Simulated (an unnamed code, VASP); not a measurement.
# ZrSi14C16: results and run times by method

The system is a supercell of composition ZrSi14C16 with a charge of −2 per cell.

Cell: 31 atoms, edges of 7.586 Å, angles of 109.5°, 10.84 Å³ per atom. Single points with forces, run with the unnamed code. Settings: no spin polarisation.
- LDA (plane waves to 420 eV with PAW (an earlier set); 1×1×1 shifted mesh): 2.3 s on one NVIDIA H100 GPU and 2 threads of an AMD EPYC 7R13 (Zen 3); no gap, largest force 0.247 eV/Å
- PBE (plane waves to 420 eV with PAW (an earlier set); 2×2×2 shifted mesh): 2.5 s on one NVIDIA H100 GPU and 2 threads of an AMD EPYC 7R13 (Zen 3); no gap, largest force 0.268 eV/Å
- r²SCAN (plane waves to 500 eV with PAW (an earlier set); 1×1×1 shifted mesh): 2.0 s on 8 threads of an AMD EPYC 9R45 (Zen 5); no gap, largest force 0.170 eV/Å
- r²SCAN (plane waves to 500 eV with PAW (an earlier set); 1×1×1 shifted mesh): 2.5 s on one NVIDIA H100 GPU and 2 threads of an AMD EPYC 7R13 (Zen 3); no gap, largest force 0.169 eV/Å

No ratio to PBE is drawn for r²SCAN (CPU) or r²SCAN (GPU), since the runs differ in hardware or settings.

Another structure of this composition: 31 atoms, edges of 6.188, 6.188 and 10.129 Å, angles of 90°, 90° and 120°, 10.83 Å³ per atom. Single points with forces and stress, run with VASP 6.6.1. Settings: a 1×1×1 k mesh; no spin polarisation.
- PBE (plane waves to 520 eV with PAW (C, Si, Zr_sv)): largest force 0.021 eV/Å
- r²SCANh (plane waves to 580 eV with PAW (C, Si, Zr_sv); PRECFOCK = Fast; also fields on a grid): largest force 0.393 eV/Å

No cost ratio is given, since the runs differ in hardware and settings. r²SCANh includes a first step with PBE.

Each step of the r²SCANh run was launched with `mpirun -np 1 vasp_gam > vasp.out`.

Times are wall-clock times, each measured once on a shared host, where other jobs can slow it. Other jobs may have used the GPU too. The times of the unnamed code are those of a development build of December 2026. The 1×1×1 and 2×2×2 meshes are coarse, and a denser one would cost more. Results belong to these settings; their convergence is not shown here.
